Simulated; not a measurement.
# The cost of calculations on GaB3Sb4

The system is a crystal of composition GaB3Sb4. A run at the HSE06 level (8 atoms, 4×4×4 k mesh) finished in 11 min, on 4 threads of an Intel Xeon at 2.5 GHz (Skylake/Cascade Lake).

Cell: 8 atoms, space group R3m, edges of 12.989 Å, angles of 17°, 20.48 Å³ per atom. Single points with forces, stress and bands on a path, computed with an electronic-structure code. Settings: no spin polarisation. Hardware for each run: 4 threads of an Intel Xeon at 2.5 GHz (Skylake/Cascade Lake).

| Method | Basis | k mesh | Gap (eV) | Pressure (GPa) | Largest force (eV/Å) | Wall time | Notes |
| --- | --- | --- | --- | --- | --- | --- | --- |
| PBE | PAW, 420 eV | 8×8×8 | none | 1.5 | 0.248 | 34 s |  |
| r²SCAN | PAW, 500 eV | 8×8×8 | none | 0.0 | 0.001 | 67 s | also fields on a grid |
| HSE06 | PAW, 420 eV | 4×4×4 | 0.06 | −0.6 | 0.146 | 11 min | also fields on a grid |

No ratio to PBE is drawn for r²SCAN or HSE06, since the runs differ in settings.

Starting cell: 8 atoms, space group R3m, edges of 13.087 Å, angles of 17°, 20.84 Å³ per atom. Relaxation of cell and atoms, run with an electronic-structure code. Settings: plane waves to 500 eV with PAW; an 8×8×8 k mesh; no spin polarisation. r²SCAN took 3.6 min on 4 threads of an Intel Xeon at 2.5 GHz (Skylake/Cascade Lake). Result: relaxed volume 20.48 Å³/atom, no gap.

The HSE06 run was launched with `dft run input.yaml --threads 4 --pin off --max-ram 6451MiB --backend cpu --events-out ev --progress --plain --runs-dir out`.

Times are wall-clock times, each measured once on a shared host, where other jobs can slow it. The program was a development build of December 2026, and later builds may differ in speed. Gaps are read on the k mesh, which can miss the band edges. Results belong to these settings; their convergence is not shown here.
